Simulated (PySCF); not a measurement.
# The cost of calculations on YbN2O4

YbN2O4 has 7 atoms, and is taken here with a charge of +1 and with spin multiplicity 1. A run at the PBE0 level (117 basis functions) finished in 6.7 s in PySCF, on 2 threads of an Arm Neoverse V1, building on an earlier run. Every run below took under ten seconds.

Neighbour distances: Yb–O 2.21 Å, Yb–N 2.66 Å, N–O 1.28 Å. Single points with forces, computed with PySCF 2.14.0. Settings: Yb lcecp-1-SVP with ECP59, O def2-SVP, N def2-SVP (117 functions); density fitting; 13 f electrons in the core, outside the multiplicity; started from an earlier run. Hardware for each run: 2 threads of an Arm Neoverse V1.

| Method | Energy (hartree) | HOMO–LUMO gap (eV) | Wall time |
| --- | --- | --- | --- |
| BLYP | −449.13375 | 2.56 | 7.3 s |
| revPBE | −449.12568 | 2.58 | 7.5 s |
| M06-L | −449.15075 | 3.00 | 9.2 s |
| PBE0 | −448.73935 | 5.32 | 6.7 s |

No ratio to BLYP is drawn for M06-L or PBE0, because of a start from an earlier run.

The PBE0 run was launched with `OMP_NUM_THREADS=2 python run.py`.

Times are wall-clock times, each measured once on a host shared with other jobs, which makes it rough. Results belong to these settings; their convergence is not shown here.
